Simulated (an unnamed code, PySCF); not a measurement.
# GaN2H5S: results and run times by method

GaN2H5S (SMILES [NH2][Ga]([NH2])[SH]) has 9 atoms, and is taken here as neutral and with spin multiplicity 1. A run at the CCSD(T)/def2-TZVPP level (222 basis functions) needed 1.8 min in the unnamed code, on 4 threads of an Arm Neoverse V2.

Neighbour distances: Ga–S 2.20 Å, Ga–N 1.81 to 1.82 Å, S–H 1.34 Å, N–H 1.01 Å. Single points, computed with the unnamed code. Each one ran with 4 threads of an Arm Neoverse V2.

| Method | Basis | Energy (hartree) | Correlation energy (hartree) | HOMO–LUMO gap (eV) | Dipole (D) | Wall time | Notes |
| --- | --- | --- | --- | --- | --- | --- | --- |
| LDA | def2-TZVPP (222 functions) | −2430.38977 | – | 4.66 | – | 1.1 s |  |
| BLYP-D4 | def2-TZVPP (222 functions) | −2435.74727 | – | 4.55 | – | 1.8 s |  |
| B97M-V | def2-TZVPP (222 functions) | −2435.21378 | – | 5.18 | – | 8.0 s |  |
| r²SCAN-D4 | def2-TZVPP (222 functions) | −2435.61058 | – | 5.41 | 2.19 | 4.7 s | also forces |
| HSE06-D4 | def2-TZVPP (222 functions) | −2435.17829 | – | 6.19 | – | 3.2 s |  |
| PBE0-D4 | def2-TZVPP (222 functions) | −2435.19228 | – | 6.97 | – | 2.9 s |  |
| ωB97X-V | def2-TZVPP (222 functions) | −2435.43399 | – | 11.36 | – | 7.0 s |  |
| B2PLYP | def2-TZVPP (222 functions) | −2435.12995 | – | – | – | 5.0 s | 16 frozen orbitals |
| MP2 | def2-QZVPP (423 functions) | −2433.93070 | −1.13256 | – | – | 18 s | 16 frozen orbitals |
| RPA@PBE | def2-TZVPP (222 functions) | −2434.00545 | −1.32754 | – | – | 4.5 s | 16 frozen orbitals |
| CCSD(T) | def2-TZVPP (222 functions) | −2433.63909 | −0.89844 | – | – | 1.8 min | 16 frozen orbitals |

At the same numerical settings on the same kind of machine, B2PLYP/def2-TZVPP took about 4.4 times as long as LDA/def2-TZVPP, RPA@PBE/def2-TZVPP about 3.9 times and CCSD(T)/def2-TZVPP about 96 times. No ratio to LDA/def2-TZVPP is drawn for r²SCAN-D4/def2-TZVPP or MP2/def2-QZVPP, since the runs differ in settings.

Neighbour distances: Ga–S 2.20 Å, Ga–N 1.81 to 1.82 Å, S–H 1.34 Å, N–H 1.01 Å. Single points with forces, run with PySCF 2.14.0. Hardware for each run: 1 thread of an Intel Xeon at 2.7 GHz.

| Method | Basis | Energy (hartree) | Correlation energy (hartree) | HOMO–LUMO gap (eV) | Dipole (D) | Notes |
| --- | --- | --- | --- | --- | --- | --- |
| r²SCAN | 6-311G** (136 functions) | −2435.54343 | – | 5.30 | 2.51 |  |
| M06-2X | 6-311G** (136 functions) | −2435.58277 | – | 9.00 | 2.52 |  |
| MP2 | 6-31G** (103 functions) | −2433.08794 | −0.71772 | – | – | 16 frozen orbitals |

On like hardware and at like settings, M06-2X/6-311G** took about as long as r²SCAN/6-311G**. No ratio to r²SCAN/6-311G** is drawn for MP2/6-31G**, since the runs differ in settings.

The CCSD(T)/def2-TZVPP run was launched with `dft run in.yaml --threads 4 --pin off --events-out ev --progress --plain --max-ram 10444MiB`.

Each time is the wall time of a single run on a host shared with other jobs, which makes it rough. The times of the unnamed code are those of a development build of December 2026. Unless noted, its times include a search for a lower state from other starts. Results belong to these settings; their convergence is not shown here.
